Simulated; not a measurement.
# The cost of calculations on Al2B3

Al2B3 has 5 atoms, and is taken here as neutral and with spin multiplicity 2. A run at the CCSD(T)/def2-TZVPP level (177 basis functions) took 46 s, on 4 threads of an Arm Neoverse V1, building on an earlier run. Every run below took under a minute.

Neighbour distances: Al–B 2.04 to 2.20 Å, B–B 1.56 to 1.79 Å. Single points, computed with an electronic-structure code. Settings: unrestricted; no search from other starts; started from an earlier run. Each one ran with 4 threads of an Arm Neoverse V1.

| Method | Basis | Energy (hartree) | Correlation energy (hartree) | Dipole (D) | Wall time | Notes |
| --- | --- | --- | --- | --- | --- | --- |
| PBE-D4 | def2-TZVP (167 functions) | −558.87438 | – | 1.55 | 3.2 s | also forces |
| r²SCAN-D4 | def2-TZVP (167 functions) | −559.14686 | – | – | 6.5 s |  |
| LC-ωPBE | def2-TZVP (167 functions) | −558.95302 | – | – | 7.0 s |  |
| PBE0-D4 | def2-TZVP (167 functions) | −558.91560 | – | – | 4.1 s |  |
| r²SCANh-D4 | def2-TZVP (167 functions) | −559.13762 | – | – | 7.5 s |  |
| CCSD(T) | def2-TZVPP (177 functions) | −558.14968 | −0.44623 | – | 46 s | 13 frozen orbitals |

No ratio to PBE-D4/def2-TZVP is drawn for the higher levels, since the runs differ in settings. ⟨S²⟩ of the unrestricted determinant reaches 1.78, against 0.75 for a pure spin state. The T1 diagnostic reaches 0.063, so coupled cluster is less dependable here than usual.

The CCSD(T)/def2-TZVPP run was launched with `dft run in.yaml --threads 4 --pin off --events-out ev --progress --plain --max-ram 4787MiB`.

Each time is the wall time of a single run on a shared host, where other jobs can slow it. The times of the program are those of a development build of December 2026. Results belong to these settings; their convergence is not shown here.
